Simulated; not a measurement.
# What PBE and HSE06 cost for LaTiNO2

The system is a crystal of composition LaTiNO2. A run at the HSE06 level (10 atoms, 4×4×4 k mesh) took 89 s, on one NVIDIA H100 GPU and 2 threads of an AMD EPYC 7R13 (Zen 3).

Cell: 10 atoms, space group I2_12_12_1, edges of 5.561 Å, angles of 119.4°, 119.2° and 91.2°, 12.29 Å³ per atom. Single points with forces, stress and bands on a path, run with an electronic-structure code. Settings: no spin polarisation.

| Method | Basis | k mesh | Gap (eV) | Pressure (GPa) | Largest force (eV/Å) | Wall time | Hardware | Notes |
| --- | --- | --- | --- | --- | --- | --- | --- | --- |
| PBE | PAW, 420 eV | 6×6×6 | 1.32 | 2.8 | 0.087 | 23 s | 2 threads, AMD EPYC 7R13 (Zen 3) |  |
| r²SCAN | PAW, 500 eV | 6×6×6 | 1.60 | 0.0 | 0.000 | 26 s | 2 threads, AMD EPYC 7R13 (Zen 3) |  |
| HF | PAW, 420 eV | 4×4×4 | 9.35 | 3.8 | 0.374 | 3.6 min | 1 × NVIDIA H100 + 2 threads, AMD EPYC 7R13 (Zen 3) |  |
| HSE06 | PAW, 420 eV | 4×4×4 | 2.29 | −2.5 | 0.181 | 89 s | 1 × NVIDIA H100 + 2 threads, AMD EPYC 7R13 (Zen 3) | also fields on a grid |
| PBE0 | PAW, 420 eV | 4×4×4 | 2.99 | −2.5 | 0.204 | 2.0 min | 1 × NVIDIA H100 + 2 threads, AMD EPYC 7R13 (Zen 3) |  |

No ratio to PBE is drawn for r²SCAN, HSE06 or PBE0, since the runs differ in hardware or settings.

Starting cell: 10 atoms, space group I2_12_12_1, edges of 5.591 Å, angles of 119.4°, 119.2° and 91.2°, 12.49 Å³ per atom. Relaxations of cell and atoms, computed with an electronic-structure code. Settings: an 8×8×8 k mesh; no spin polarisation.

| Method | Basis | Relaxed volume (Å³/atom) | Gap (eV) | Wall time | Hardware |
| --- | --- | --- | --- | --- | --- |
| PBEsol | PAW (an earlier set), 420 eV | 12.06 | 1.29 | 3.6 min | 4 threads, Intel Xeon Platinum 8259CL (Cascade Lake) |
| r²SCAN | PAW (an earlier set), 500 eV | 12.29 | 1.60 | 4.4 min | 4 threads, Intel Xeon Platinum 8375C (Ice Lake) |

No ratio is drawn from the two times, since the runs differ in hardware and settings.

The r²SCAN (relaxation) run was launched with `dft run input.yaml --threads 4 --pin off --max-ram 10240MiB --backend cpu --events-out ev --progress --plain --runs-dir out`.

Times are wall-clock times, each measured once on a host shared with other jobs, which makes it rough. Other jobs may have used the GPU too. The program was a development build of December 2026, and later builds may differ in speed. Gaps are read on the k mesh, which can miss the band edges. The results hold for the settings shown, and need not be converged.
